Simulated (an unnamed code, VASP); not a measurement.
# The cost of calculations on CaCrO3

The system is a crystal of composition CaCrO3. A run at the r²SCAN level (20 atoms, 4×3×4 k mesh) finished in 91 min in VASP, with 1 MPI rank on an AMD EPYC (Zen 5).

Cell: 20 atoms, space group Pnma, edges of 5.472, 7.549 and 5.333 Å, angles of 90°, 11.02 Å³ per atom. Single points with forces, stress, populations and field gradients, run with VASP 6.6.1. Settings: a 4×3×4 k mesh; spin-polarised.

| Method | Basis | Gap (eV) | Pressure (GPa) | Largest force (eV/Å) | Net moment (μB) | Wall time | Hardware | Notes |
| --- | --- | --- | --- | --- | --- | --- | --- | --- |
| LDA+U | PAW (Ca_sv, Cr_pv, O), 520 eV | 0.56 | −13.4 | 0.121 | 8.00 | 9.5 min | 4 MPI ranks, AMD EPYC 7R13 (Zen 3) | U = 3.7 eV on Cr |
| PBEsol+U | PAW (Ca_sv, Cr_pv, O), 520 eV | 0.61 | −7.5 | 0.082 | 8.00 | 8.2 min | 4 MPI ranks, AMD EPYC 7R43 (Zen 3) | U = 3.7 eV on Cr |
| r²SCAN | PAW (Ca_sv, Cr_pv, O), 580 eV | 0.09 | −8.2 | 0.192 | 8.00 | 91 min | 1 MPI rank, AMD EPYC (Zen 5) |  |

No ratio to LDA+U is drawn for r²SCAN, since the runs differ in hardware and settings. The time of r²SCAN includes a first step with PBE, which took 19 min. A busy host probably lengthened the run of LDA+U.

Starting cell: 20 atoms, space group Pnma, edges of 5.355, 7.443 and 5.252 Å, angles of 90°, 10.47 Å³ per atom. Relaxation of cell and atoms, computed with the unnamed code. Further output: populations. Settings: plane waves to 500 eV with PAW; a 6×4×6 k mesh; spin-polarised; started from an earlier run. r²SCAN result: relaxed volume 10.46 Å³/atom, no gap.

Each step of the r²SCAN (VASP) run was launched with `mpirun -np 1 vasp_std > vasp.out`.

Times are wall-clock times, each measured once on a shared host, where other jobs can slow it. The unnamed code was a development build of December 2026. Gaps are read on the k mesh, which can miss the band edges. The results hold for the settings shown, and need not be converged.
